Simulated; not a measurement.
# ZrH2Cl3F at 2 levels of theory: results, times and hardware

ZrH2Cl3F has 7 atoms, and is taken here as neutral and with spin multiplicity 1. A geometry optimisation at the B3LYP/def2-SVP level (109 basis functions) finished in 50 s, on 2 threads of an Arm Neoverse V2.

Neighbour distances at the start: Zr–Cl 2.34 to 2.47 Å, Zr–F 1.89 Å, H–H 0.72 Å. No bond of normal length joins ZrCl3F and H2, which come within 2.58 Å. Geometry optimisation, run with an electronic-structure code. Settings: def2-SVP (109 functions); core potential. B3LYP took 50 s on 2 threads of an Arm Neoverse V2. Result: energy −1528.54731 hartree, dipole 0.14 D.

Neighbour distances at the start: Zr–Cl 2.33 Å, Zr–F 1.94 Å, H–H 0.72 Å. No bond of normal length joins ZrCl3F and H2, which come within 2.13 Å. Geometry optimisation, run with an electronic-structure code. Settings: def2-SVP (109 functions); core potential. r²SCAN-D4 took 25 s on 4 threads of an Arm Neoverse V1. Result: energy −1528.39232 hartree, dipole 0.56 D.

The B3LYP run was launched with `dft run input.yaml --threads 2 --pin off --max-ram 3072MiB --backend cpu --events-out ev --progress --plain --runs-dir out`.

Times are wall-clock times, each measured once on a shared host, where other jobs can slow it. The program was a development build of December 2026, and later builds may differ in speed. Unless noted, its times include a search for a lower state from other starts. The results hold for the settings shown, and need not be converged.
